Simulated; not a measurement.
# How long does MP2 take for C6H4N?

C6H4N has 11 atoms, and is taken here with a charge of +1 and with spin multiplicity 1. A run at the MP2/def2-QZVPP level (512 basis functions) finished in 61 s, on 4 threads of an Intel Xeon at 2.7 GHz. Every run below took under five minutes.

Neighbour distances: C–N 1.16 Å, C–C 1.34 to 1.54 Å, C–H 1.08 Å. Single points, computed with an electronic-structure code. Each run used 4 threads of an Intel Xeon at 2.7 GHz.

| Method | Basis | Energy (hartree) | Correlation energy (hartree) | Wall time | Notes |
| --- | --- | --- | --- | --- | --- |
| LDA | def2-TZVPP | −282.90423 | – | 2.7 s |  |
| PBE-D4 | def2-TZVPP | −285.13279 | – | 4.1 s |  |
| r²SCAN-D4 | def2-TZVPP | −285.31372 | – | 6.5 s |  |
| B3LYP-D4 | def2-TZVPP | −285.49871 | – | 4.3 s |  |
| PBE0-D4 | def2-SVP (118 functions) | −284.82858 | – | 1.3 s |  |
| ωB97M-V | def2-TZVPP | −285.37764 | – | 8.4 s |  |
| B2PLYP | def2-TZVPP | −285.24190 | – | 7.6 s | 7 frozen orbitals |
| MP2 | def2-QZVPP (512 functions) | −284.85551 | −1.13653 | 61 s | 7 frozen orbitals |
| CCSD(T) | def2-TZVPP | −284.86279 | −1.15508 | 3.7 min | 7 frozen orbitals |

On like hardware and at like settings, ωB97M-V/def2-TZVPP took about 2.0 times as long as PBE-D4/def2-TZVPP, B2PLYP/def2-TZVPP about 1.9 times and CCSD(T)/def2-TZVPP about 54 times. No ratio to PBE-D4/def2-TZVPP is drawn for PBE0-D4/def2-SVP or MP2/def2-QZVPP, since the runs differ in settings.

The MP2/def2-QZVPP run was launched with `dft run input.yaml --threads 4 --pin off --max-ram 10240MiB --backend cpu --events-out ev --progress --plain --runs-dir out`.

Each time is the wall time of a single run on a shared host, where other jobs can slow it. The program was a development build of December 2026, and later builds may differ in speed. Unless noted, its times include a search for a lower state from other starts. The results hold for the settings shown, and need not be converged.
